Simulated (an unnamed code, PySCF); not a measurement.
Timings for Si2H3OCl3: PBE, CCSD(T) and more

Si2H3OCl3 (SMILES [SiH3]O[Si](Cl)(Cl)Cl) has 9 atoms, and is taken here as neutral and with spin multiplicity 1. A run at the CCSD(T)/def2-TZVPP level (283 basis functions) finished in 3.5 s in the unnamed code, on one NVIDIA H100 GPU and 2 threads of an AMD EPYC 7R13 (Zen 3).

Neighbour distances: Si–Cl 2.02 to 2.03 Å, Si–O 1.60 to 1.65 Å, Si–H 1.48 Å. Single points, run with the unnamed code. Each run used one NVIDIA H100 GPU and 2 threads of an AMD EPYC 7R13 (Zen 3).

Method     Basis                       Energy (hartree)  Correlation energy (hartree)  HOMO–LUMO gap (eV)  Dipole (D)  Wall time  Notes
PBE-D4     def2-TZVPP (283 functions)  −2036.02425       –                             6.62                1.39        2.0 s      also forces
r²SCAN-D4  def2-TZVPP (283 functions)  −2036.79252       –                             7.44                1.43        2.3 s      also forces
B3LYP-D4   def2-TZVPP (283 functions)  −2037.06700       –                             8.47                1.45        2.3 s      also forces
PBE0-D4    def2-TZVPP (283 functions)  −2036.19588       –                             8.99                –           1.9 s
ωB97X-V    def2-TZVPP (283 functions)  −2036.64616       –                             13.49               –           2.3 s
B2PLYP     def2-TZVPP (283 functions)  −2036.29102       –                             –                   –           3.7 s      26 frozen orbitals
MP2        def2-QZVPP (497 functions)  −2034.53180       −1.12912                      –                   –           3.2 s      26 frozen orbitals
CCSD(T)    def2-TZVPP (283 functions)  −2034.48359       −1.14182                      –                   –           3.5 s      26 frozen orbitals

No ratio to PBE-D4/def2-TZVPP is drawn for the higher levels, because of different settings or a GPU on a shared host.

Another geometry was used too. Neighbour distances: Si–Cl 2.05 to 2.06 Å, Si–O 1.64 to 1.69 Å, Si–H 1.50 Å. Single points, computed with the unnamed code. Settings: def2-TZVP (234 functions); no search from other starts; started from an earlier run. Hardware for each run: 2 threads of an AMD EPYC 7R13 (Zen 3).

Method   Energy (hartree)  Correlation energy (hartree)  HOMO–LUMO gap (eV)  Wall time  Notes
PBE-D4   −2036.02348       –                             6.28                3.2 s
RPA@PBE  −2034.92265       −1.66989                      –                   7.0 s      26 frozen orbitals

No ratio is drawn from the two times, because of a start from an earlier run.

Neighbour distances: Si–Cl 2.02 to 2.03 Å, Si–O 1.60 to 1.65 Å, Si–H 1.48 Å. Single points, computed with PySCF 2.14.0. Settings: density fitting. Each run used 2 threads of an Arm Neoverse V2.

Method     Basis                       Energy (hartree)  Correlation energy (hartree)  HOMO–LUMO gap (eV)  Dipole (D)  Notes
PBE-D4     def2-TZVPP (283 functions)  −2036.02435       –                             6.62                1.39
r²SCAN-D4  def2-TZVPP (283 functions)  −2036.79279       –                             7.44                1.43
PBE0-D4    def2-TZVPP (283 functions)  −2036.19592       –                             8.99                1.47
PBE-QIDH   def2-TZVPP (283 functions)  −2035.76457       –                             –                   –           26 frozen orbitals
MP2        def2-TZVPP (283 functions)  −2034.37247       −1.03092                      –                   –           26 frozen orbitals
CCSD(T)    def2-SVP (119 functions)    −2033.38992       −0.84040                      –                   –           26 frozen orbitals

Neighbour distances at the start: Si–Cl 2.13 Å, Si–O 1.68 Å, Si–H 1.46 Å. Geometry optimisations, run with the unnamed code.

Method     Basis                  Energy (hartree)  Dipole (D)  Wall time  Hardware
PBE        6-31G (80 functions)   −2035.62529       3.84        74 s       1 thread, Arm Neoverse V1
r²SCAN-D4  6-31G (80 functions)   −2036.39881       3.85        64 s       2 threads, Arm Neoverse V2
PBE0       STO-3G (53 functions)  −2013.32251       3.97        53 s       1 thread, Arm Neoverse V1

No ratio to PBE/6-31G is drawn for r²SCAN-D4/6-31G or PBE0/STO-3G, since the runs differ in hardware or settings.

The CCSD(T)/def2-TZVPP run was launched with:
    dft run in.yaml --threads 2 --pin off --events-out ev --progress --plain --max-ram 22528MiB --backend cuda --devices 0, --max-vram 18GiB

Times are wall-clock times, each measured once on a shared host, where other jobs can slow it. Other jobs may have used the GPU too. The times of the unnamed code are those of a development build of December 2026. Unless noted, its times include a search for a lower state from other starts. Results belong to these settings; their convergence is not shown here.
